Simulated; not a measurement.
Timings for AlH3O2Cl2: PBE, CCSD(T) and more

AlH3O2Cl2 has 8 atoms, and is taken here as neutral and with spin multiplicity 1. A run at the CCSD(T)/def2-TZVPP level (230 basis functions) finished in 1.7 min, on 4 threads of an Arm Neoverse V2. Every run below took under five minutes.

Neighbour distances include: Al–Cl 2.08 Å, Al–O 1.86 Å, O–O 1.42 Å, Al–H 1.74 to 1.82 Å. The geometry comes from a search for a transition state. Single points, run with an electronic-structure code. Each run used 4 threads of an Arm Neoverse V2.

Method     Basis                       Energy (hartree)  Correlation energy (hartree)  HOMO–LUMO gap (eV)  Wall time  Notes
LDA        def2-TZVPP (230 functions)  −1310.12151       –                             –                   1.1 s
PBE-D4     def2-TZVPP (230 functions)  −1314.56329       –                             –                   1.8 s
B97M-V     def2-TZVPP (230 functions)  −1314.88033       –                             –                   7.5 s
r²SCAN-D4  def2-TZVPP (230 functions)  −1315.06939       –                             –                   3.6 s
HF         STO-3G (40 functions)       −1297.66989       –                             –                   0.10 s
B3LYP-D4   def2-TZVPP (230 functions)  −1315.28456       –                             –                   2.6 s
PBE0-D4    def2-TZVPP (230 functions)  −1314.64912       –                             7.74                2.9 s
ωB97M-V    def2-TZVPP (230 functions)  −1315.11337       –                             –                   8.0 s
B2PLYP     def2-TZVPP (230 functions)  −1314.74742       –                             –                   4.6 s      17 frozen orbitals
MP2        def2-QZVPP (414 functions)  −1313.59702       −1.05409                      –                   15 s       17 frozen orbitals
RPA@PBE    def2-TZVPP (230 functions)  −1313.97777       −1.54081                      –                   4.2 s      17 frozen orbitals
CCSD(T)    def2-TZVPP (230 functions)  −1313.55301       −1.04993                      –                   1.7 min    17 frozen orbitals

On like hardware and at like settings, B2PLYP/def2-TZVPP took about 2.5 times as long as PBE-D4/def2-TZVPP, RPA@PBE/def2-TZVPP about 2.3 times and CCSD(T)/def2-TZVPP about 58 times. No ratio to PBE-D4/def2-TZVPP is drawn for MP2/def2-QZVPP, since the runs differ in settings.

The CCSD(T)/def2-TZVPP run was launched with:
    dft run in.yaml --threads 4 --pin off --events-out ev --progress --plain --max-ram 9574MiB

Times are wall-clock times, each measured once on a shared host, where other jobs can slow it. The program was a development build of December 2026, and later builds may differ in speed. Unless noted, its times include a search for a lower state from other starts. The results hold for the settings shown, and need not be converged.
